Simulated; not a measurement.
CHBBr at 4 levels of theory: results, times and hardware

CHBBr (SMILES [CH+]=BBr) has 4 atoms, and is taken here with a charge of +1 and with spin multiplicity 1. A run at the CCSD(T)/def2-TZVPP level (124 basis functions) finished in 22 s, on 1 thread of an AMD EPYC (Zen 3).

Neighbour distances: B–Br 1.77 Å, B–C 1.38 Å, C–H 1.07 Å. Single points, run with an electronic-structure code. Each one ran with 1 thread of an AMD EPYC (Zen 3).

Method     Basis                    Energy (hartree)  Wall time  Notes
r²SCAN-D4  def2-SVP (65 functions)  −2636.83816       11 s       no search from other starts
HF         STO-3G (29 functions)    −2606.64774       6.9 s

No ratio is drawn from the two times, since the runs differ in settings.

Another geometry was used too. Neighbour distances: B–Br 1.78 Å, B–C 1.41 Å, C–H 1.09 Å. Single point, computed with an electronic-structure code. Settings: def2-TZVPP (124 functions). CCSD(T) (11 frozen orbitals) took 22 s on 1 thread of an AMD EPYC (Zen 3). Result: energy −2635.66991 hartree, correlation energy −0.51590 hartree.

Another geometry was used too. Neighbour distances: B–Br 1.77 Å, B–C 1.42 Å, C–H 1.09 Å. Single point, computed with an electronic-structure code. Settings: def2-TZVPD (140 functions). PBE0 took 4.2 s on 1 thread of an AMD EPYC (Zen 3). Result: energy −2636.88650 hartree.

The CCSD(T)/def2-TZVPP run was launched with:
    dft run input.yaml --threads 1 --pin off --max-ram 2610MiB --events-out events.jsonl --progress --plain --runs-dir runs

Each time is the wall time of a single run on a host shared with other jobs, which makes it rough. The program was a development build of December 2026, and later builds may differ in speed. Unless noted, its times include a search for a lower state from other starts. The results hold for the settings shown, and need not be converged.
